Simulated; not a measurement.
# What PBE and HSE06 cost for Cs2Se

The system is a crystal of composition Cs2Se. A run at the HSE06 level (3 atoms, 6×6×4 k mesh) needed 1.9 min, on 4 threads of an Arm Neoverse V2.

Cell: 3 atoms, space group P-3m1, edges of 5.518, 5.518 and 5.763 Å, angles of 90°, 90° and 120°, 50.65 Å³ per atom. Single points with forces, stress and bands on a path, computed with an electronic-structure code. Settings: a 6×6×4 k mesh; no spin polarisation.

| Method | Basis | Gap (eV) | Pressure (GPa) | Largest force (eV/Å) | Wall time | Hardware |
| --- | --- | --- | --- | --- | --- | --- |
| PBE | PAW, 420 eV | 1.54 | 0.3 | 0.047 | 2.4 s | 2 threads, Arm Neoverse V2 |
| r²SCAN | PAW, 500 eV | 1.98 | 0.0 | 0.000 | 3.4 s | 4 threads, Arm Neoverse V2 |
| HSE06 | PAW, 420 eV | 2.31 | 0.0 | 0.071 | 1.9 min | 4 threads, Arm Neoverse V2 |

No ratio to PBE is drawn for r²SCAN or HSE06, since the runs differ in hardware or settings. The gap is 0.77 eV wider with HSE06 than with PBE.

Starting cell: 3 atoms, space group P-3m1, edges of 5.516, 5.516 and 6.914 Å, angles of 90°, 90° and 120°, 60.73 Å³ per atom. Relaxations of cell and atoms, run with an electronic-structure code. Settings: a 6×6×4 k mesh; no spin polarisation. Each one ran with 2 threads of an Arm Neoverse V1.

| Method | Basis | Relaxed volume (Å³/atom) | Gap (eV) | Wall time |
| --- | --- | --- | --- | --- |
| PBEsol | PAW, 420 eV | 51.20 | 1.43 | 26 s |
| r²SCAN | PAW, 500 eV | 50.65 | 1.98 | 66 s |

No ratio is drawn from the two times, since the runs differ in settings.

The HSE06 run was launched with `dft run input.yaml --threads 4 --pin off --max-ram 4608MiB --backend cpu --events-out ev --progress --plain --runs-dir out`.

Times are wall-clock times, each measured once on a shared host, where other jobs can slow it. The program was a development build of December 2026, and later builds may differ in speed. Gaps are read on the k mesh, which can miss the band edges. Results belong to these settings; their convergence is not shown here.
